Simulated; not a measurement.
Timings for AlH4TeO: PBE, CCSD(T) and more

AlH4TeO has 7 atoms, and is taken here with a charge of +1 and with spin multiplicity 1. A run at the CCSD(T)/def2-TZVPP level (179 basis functions) took 19 s, on 2 threads of an AMD EPYC 9R45 (Zen 5). Every run below took under a minute.

Neighbour distances include: Te–O 2.08 Å, Al–O 1.83 Å, Te–H 1.66 Å, Al–H 1.56 Å. Single points, run with an electronic-structure code. Settings: def2-TZVPP (179 functions); core potential. Each run used 2 threads of an AMD EPYC 9R45 (Zen 5).

Method     Energy (hartree)  Correlation energy (hartree)  HOMO–LUMO gap (eV)  Wall time  Notes
PBE-D4     −587.63805        –                             –                   0.80 s
r²SCAN-D4  −587.90208        –                             –                   1.3 s
B3LYP-D4   −587.99245        –                             –                   1.1 s
PBE0-D4    −587.67876        –                             3.83                1.0 s
ωB97M-V    −587.79131        –                             –                   3.0 s
CCSD(T)    −586.72269        −0.79713                      –                   19 s       10 frozen orbitals

With matching settings and hardware, ωB97M-V took about 2.3 times as long as r²SCAN-D4, and CCSD(T) about 15 times.

The CCSD(T) run was launched with:
    dft run in.yaml --threads 2 --pin off --events-out ev --progress --plain --max-ram 4352MiB

Each time is the wall time of a single run on a shared host, where other jobs can slow it. The times of the program are those of a development build of December 2026. Unless noted, its times include a search for a lower state from other starts. Results belong to these settings; their convergence is not shown here.
